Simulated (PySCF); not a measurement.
# What LDA and PBE0 cost for C4H9F3N

C4H9F3N (SMILES C[NH2+]CCC(F)(F)F) has 17 atoms, and is taken here with a charge of +1 and with spin multiplicity 1. An NMR calculation at the PBE0/pcSseg-1 level (181 basis functions) took 25 s in PySCF, on 1 thread of an Arm Neoverse V1. Every run below took under a minute.

Neighbour distances include: C–F 1.32 to 1.36 Å, C–N 1.48 to 1.50 Å, C–C 1.53 Å, N–H 1.03 Å. NMR calculations, computed with PySCF 2.14.0 (with in-house routines). Settings: pcSseg-1 (181 functions); density fitting. Each run used 1 thread of an Arm Neoverse V1.

| Method | Mean C shielding (ppm) | Mean H shielding (ppm) | HOMO–LUMO gap (eV) | Wall time | Notes |
| --- | --- | --- | --- | --- | --- |
| LDA | 114.5 | 27.50 | 7.91 | 28 s |  |
| PBE0 | 121.9 | 27.93 | 10.54 | 25 s | also field gradients |

No ratio is drawn from the two times, since the runs differ in settings.

Times are wall-clock times, each measured once on a host shared with other jobs, which makes it rough. The results hold for the settings shown, and need not be converged.
